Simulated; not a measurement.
# Si3H8S at 2 levels of theory: results, times and hardware

Si3H8S has 12 atoms, and is taken here as neutral and with spin multiplicity 1. A run at the r²SCAN-D4/def2-SVP level (112 basis functions) took 1.0 s, on 2 threads of an Intel Xeon 6975P-C (Granite Rapids).

Neighbour distances: Si–S 2.14 to 2.42 Å, Si–Si 2.53 Å, Si–H 1.45 to 1.50 Å. Single points, run with an electronic-structure code. Hardware for each run: 2 threads of an Intel Xeon 6975P-C (Granite Rapids).

| Method | Basis | Energy (hartree) | HOMO–LUMO gap (eV) | Wall time | Notes |
| --- | --- | --- | --- | --- | --- |
| r²SCAN-D4 | def2-SVP (112 functions) | −1270.92234 | 3.14 | 1.0 s | no search from other starts |
| HF | STO-3G (44 functions) | −1254.56692 | – | 0.14 s |  |

No cost ratio is given, since the runs differ in settings.

The r²SCAN-D4/def2-SVP run was launched with `dft run input.yaml --threads 2 --pin off --max-ram 4350MiB --events-out events.jsonl --progress --plain --runs-dir runs`.

Times are wall-clock times, each measured once on a shared host, where other jobs can slow it. The program was a development build of December 2026, and later builds may differ in speed. Unless noted, its times include a search for a lower state from other starts. The results hold for the settings shown, and need not be converged.
